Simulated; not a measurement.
# Timings for Cd3Se3: PBE, PBE0 and more

Cd3Se3 has 6 atoms, and is taken here with a charge of −1 and with spin multiplicity 2. A run at the PBE0-D4/def2-SVP level (189 basis functions) finished in 20 s, on 4 threads of an Arm Neoverse V1. Every run below took under a minute.

Neighbour distances: Cd–Cd 3.19 Å, Cd–Se 2.48 Å. Single points, run with an electronic-structure code. Settings: def2-SVP (189 functions); unrestricted; no search from other starts; core potential. Each one ran with 4 threads of an Arm Neoverse V1.
- PBE-D4 (started from an earlier run): 8.5 s; energy −7706.18695 hartree
- PBE0-D4: 20 s; energy −7706.38490 hartree
- r²SCANh-D4 (started from an earlier run): 35 s; energy −7707.35709 hartree

No ratio to PBE-D4 is drawn for PBE0-D4 or r²SCANh-D4, because of different settings or a start from an earlier run. The highest filled level lies above zero in at least one run, where the extra charge is then held only by the finite basis.

The PBE0-D4 run was launched with `dft run in.yaml --threads 4 --pin off --events-out ev --progress --plain --max-ram 4787MiB`.

Times are wall-clock times, each measured once on a shared host, where other jobs can slow it. The times of the program are those of a development build of December 2026. Results belong to these settings; their convergence is not shown here.
